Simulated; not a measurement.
How long does CCSD(T) take for C12H14O2?

C12H14O2 (SMILES CC(C)C(=O)CC(=O)c1ccccc1) has 28 atoms, and is taken here as neutral and with spin multiplicity 1. A run at the CCSD(T)/def2-TZVPP level (630 basis functions) took 2.1 min, on one NVIDIA H100 GPU and 11 threads of an AMD EPYC 7R13 (Zen 3). Every run below took under five minutes.

Neighbour distances: C–O 1.21 Å, C–C 1.38 to 1.53 Å, C–H 1.08 to 1.10 Å. Single points, run with an electronic-structure code. Hardware for each run: one NVIDIA H100 GPU and 11 threads of an AMD EPYC 7R13 (Zen 3).

Method     Basis                        Energy (hartree)  Correlation energy (hartree)  HOMO–LUMO gap (eV)  Dipole (D)  Wall time  Notes
LDA        def2-TZVPP (630 functions)   −611.01886        –                             2.84                –           4.0 s
revPBE-D4  def2-TZVPP (630 functions)   −616.30706        –                             2.91                –           3.4 s
B97M-V     def2-TZVPP (630 functions)   −616.38535        –                             3.56                –           4.0 s
r²SCAN-D4  def2-TZVPP (630 functions)   −616.05811        –                             3.30                0.86        4.1 s      also forces
HSE06-D4   def2-TZVPP (630 functions)   −615.66235        –                             4.55                –           3.6 s
PBE0-D4    def2-TZVPP (630 functions)   −615.69792        –                             5.33                –           3.7 s
ωB97X-V    def2-TZVPP (630 functions)   −616.21941        –                             9.88                –           3.9 s
B2PLYP     def2-TZVPP (630 functions)   −615.87996        –                             –                   –           5.0 s      14 frozen orbitals
MP2        def2-QZVPP (1218 functions)  −615.11609        −2.55334                      –                   –           10 s       14 frozen orbitals
RPA@PBE    def2-TZVPP (630 functions)   −616.19965        −3.80421                      –                   –           7.5 s      14 frozen orbitals
CCSD(T)    def2-TZVPP (630 functions)   −615.11051        −2.57385                      –                   –           2.1 min    14 frozen orbitals

No ratio to LDA/def2-TZVPP is drawn for the higher levels, because of different settings or a GPU on a shared host.

The CCSD(T)/def2-TZVPP run was launched with:
    dft run in.yaml --threads 11 --pin off --events-out ev --progress --plain --max-ram 174080MiB --backend cuda --devices 0, --max-vram 75GiB

Times are wall-clock times, each measured once on a host shared with other jobs, which makes it rough. The program was a development build of December 2026, and later builds may differ in speed. Unless noted, its times include a search for a lower state from other starts. The results hold for the settings shown, and need not be converged.
